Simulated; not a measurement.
# The cost of calculations on LiTl6C2O6F2

The system is a periodic cell of composition LiTl6C2O6F2. A run at the r²SCAN level (17 atoms, 6×5×5 k mesh) took 9.1 min, on 2 threads of an Arm Neoverse V1. Every run below took under ten minutes.

Cell: 17 atoms, space group P1, edges of 6.089, 7.610 and 8.039 Å, angles of 71.6°, 86.9° and 88.3°, 20.76 Å³ per atom. Single points with forces, stress, populations and field gradients, run with an electronic-structure code. Settings: a 6×5×5 k mesh; no spin polarisation. Each run used 2 threads of an Arm Neoverse V1.
- PBE (plane waves to 420 eV with PAW): 4.7 min; no gap, pressure −0.3 GPa, largest force 0.300 eV/Å
- r²SCAN (plane waves to 500 eV with PAW): 9.1 min; no gap, pressure −2.7 GPa, largest force 0.790 eV/Å

No ratio is drawn from the two times, since the runs differ in settings.

The r²SCAN run was launched with `dft run input.yaml --threads 2 --pin off --max-ram 5120MiB --backend cpu --events-out ev --progress --plain --runs-dir out`.

Times are wall-clock times, each measured once on a host shared with other jobs, which makes it rough. The program was a development build of December 2026, and later builds may differ in speed. Results belong to these settings; their convergence is not shown here.
